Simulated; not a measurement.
# C2H7CuOS at 5 levels of theory: results, times and hardware

C2H7CuOS has 12 atoms, and is taken here as neutral and with spin multiplicity 3, which need not be its ground state. A run at the CCSD(T)/def2-SVP level (126 basis functions) finished in 3.4 min, on 2 threads of an Arm Neoverse V2. Every run below took under five minutes.

Neighbour distances include: Cu–S 2.15 Å, Cu–O 1.78 Å, C–S 1.83 Å, O–H 0.98 Å. Single points, run with an electronic-structure code. Settings: def2-TZVP (217 functions); unrestricted; no search from other starts. Each one ran with 4 threads of an Arm Neoverse V1.

| Method | Energy (hartree) | Wall time | Notes |
| --- | --- | --- | --- |
| PBE-D4 | −2193.73387 | 7.0 s | started from an earlier run |
| r²SCAN-D4 | −2194.20305 | 32 s | started from an earlier run |
| PBE0-D4 | −2193.76000 | 31 s |  |

No ratio to PBE-D4 is drawn for r²SCAN-D4 or PBE0-D4, because of different settings or a start from an earlier run.

Another geometry was used too. Neighbour distances include: Cu–S 2.47 Å, Cu–O 1.84 Å, C–S 1.80 Å, O–H 0.97 Å. Single points, run with an electronic-structure code. Settings: unrestricted. Each one ran with 2 threads of an Arm Neoverse V2.

| Method | Basis | Energy (hartree) | Correlation energy (hartree) | Wall time | Notes |
| --- | --- | --- | --- | --- | --- |
| MP2 | def2-TZVPP (297 functions) | −2192.73486 | −1.52556 | 87 s | 13 frozen orbitals |
| CCSD(T) | def2-SVP (126 functions) | −2191.64701 | −1.00095 | 3.4 min | 13 frozen orbitals |

No ratio is drawn from the two times, since the runs differ in settings.

The CCSD(T)/def2-SVP run was launched with `dft run input.yaml --threads 2 --pin off --max-ram 6090MiB --events-out events.jsonl --progress --plain --runs-dir runs`.

Each time is the wall time of a single run on a host shared with other jobs, which makes it rough. The times of the program are those of a development build of December 2026. Unless noted, its times include a search for a lower state from other starts. Results belong to these settings; their convergence is not shown here.
